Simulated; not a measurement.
# What r²SCAN and CCSD(T) cost for C6H6F2O

C6H6F2O (SMILES Cc1ccc(C(F)F)o1) has 15 atoms, and is taken here as neutral and with spin multiplicity 1. A run at the CCSD(T)/def2-SVP level (156 basis functions) needed 78 s, on 4 threads of an Arm Neoverse V1. Every run below took under five minutes.

Neighbour distances: C–F 1.35 Å, C–O 1.35 Å, C–C 1.36 to 1.49 Å, C–H 1.09 to 1.10 Å. Single points, run with an electronic-structure code. Each run used 4 threads of an Arm Neoverse V1.
- PBE0 (def2-SVPD, 237 functions; also forces): 8.4 s; energy −506.25492 hartree, HOMO–LUMO gap 6.44 eV, dipole 3.03 D
- MP2 (def2-TZVPP, 363 functions; 9 frozen orbitals): 14 s; energy −506.30999 hartree, correlation energy −1.68877 hartree
- CCSD(T) (def2-SVP, 156 functions; 9 frozen orbitals): 78 s; energy −505.45845 hartree, correlation energy −1.43084 hartree

No ratio to PBE0/def2-SVPD is drawn for MP2/def2-TZVPP or CCSD(T)/def2-SVP, since the runs differ in settings.

Another geometry was used too. Neighbour distances: C–F 1.36 Å, C–O 1.35 Å, C–C 1.36 to 1.49 Å, C–H 1.07 to 1.10 Å. Single point, computed with an electronic-structure code. Settings: def2-SVP (156 functions); no search from other starts. r²SCAN-D4 took 2.5 s on 4 threads of an Arm Neoverse V1. Result: energy −506.50335 hartree.

The CCSD(T)/def2-SVP run was launched with `dft run input.yaml --threads 4 --pin off --max-ram 7830MiB --events-out events.jsonl --progress --plain --runs-dir runs`.

Times are wall-clock times, each measured once on a shared host, where other jobs can slow it. The program was a development build of December 2026, and later builds may differ in speed. Unless noted, its times include a search for a lower state from other starts. Results belong to these settings; their convergence is not shown here.
